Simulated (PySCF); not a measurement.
# How long does PBE0 take for C5H11NOSi2?

C5H11NOSi2 (SMILES Cc1ccoc1[SiH2]N[SiH3]) has 20 atoms, and is taken here as neutral and with spin multiplicity 1. An NMR calculation at the PBE0/pcSseg-1 level (222 basis functions) needed 38 s in PySCF, on 1 thread of an Intel Xeon 6975P-C (Granite Rapids). Every run below took under a minute.

Neighbour distances include: Si–N 1.74 Å, Si–C 1.86 Å, C–O 1.34 to 1.37 Å, C–C 1.36 to 1.49 Å. NMR calculations, run with PySCF 2.14.0 (with in-house routines). Settings: pcSseg-1 (222 functions); density fitting. Hardware for each run: 1 thread of an Intel Xeon 6975P-C (Granite Rapids).
- PBE0 (continuum solvent, tetrahydrofuran): 38 s; mean C shielding 68.5 ppm, mean H shielding 27.16 ppm, HOMO–LUMO gap 6.34 eV
- ωB97X-D: 45 s; mean C shielding 68.1 ppm, mean H shielding 27.43 ppm, HOMO–LUMO gap 9.87 eV

No ratio is drawn from the two times, since the runs differ in settings.

Times are wall-clock times, each measured once on a shared host, where other jobs can slow it. The results hold for the settings shown, and need not be converged.
